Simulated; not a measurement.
# MgB2H4 at 6 levels of theory: results, times and hardware

MgB2H4 has 7 atoms, and is taken here as neutral and with spin multiplicity 1. A run at the CCSD(T)/def2-TZVPP level (150 basis functions) finished in 18 s, on 2 threads of an Arm Neoverse V2. Every run below took under a minute.

Neighbour distances: Mg–B 2.30 to 2.53 Å, B–B 1.52 Å, Mg–H 1.70 Å, B–H 1.18 to 1.21 Å. Single points, run with an electronic-structure code. Settings: def2-TZVPP (150 functions). Hardware for each run: 2 threads of an Arm Neoverse V2.

| Method | Energy (hartree) | Correlation energy (hartree) | HOMO–LUMO gap (eV) | Wall time | Notes |
| --- | --- | --- | --- | --- | --- |
| PBE-D4 | −251.90005 | – | – | 1.2 s |  |
| r²SCAN-D4 | −252.05064 | – | – | 2.7 s |  |
| B3LYP-D4 | −252.15988 | – | – | 1.6 s |  |
| PBE0-D4 | −251.93358 | – | 4.48 | 1.5 s |  |
| ωB97M-V | −252.06318 | – | – | 5.5 s |  |
| CCSD(T) | −251.70950 | −0.47638 | – | 18 s | 3 frozen orbitals |

With matching settings and hardware, r²SCAN-D4 took about 2.1 times as long as PBE-D4, ωB97M-V about 4.4 times and CCSD(T) about 14 times.

The CCSD(T) run was launched with `dft run in.yaml --threads 2 --pin off --events-out ev --progress --plain --max-ram 4352MiB`.

Each time is the wall time of a single run on a shared host, where other jobs can slow it. The program was a development build of December 2026, and later builds may differ in speed. Unless noted, its times include a search for a lower state from other starts. Results belong to these settings; their convergence is not shown here.
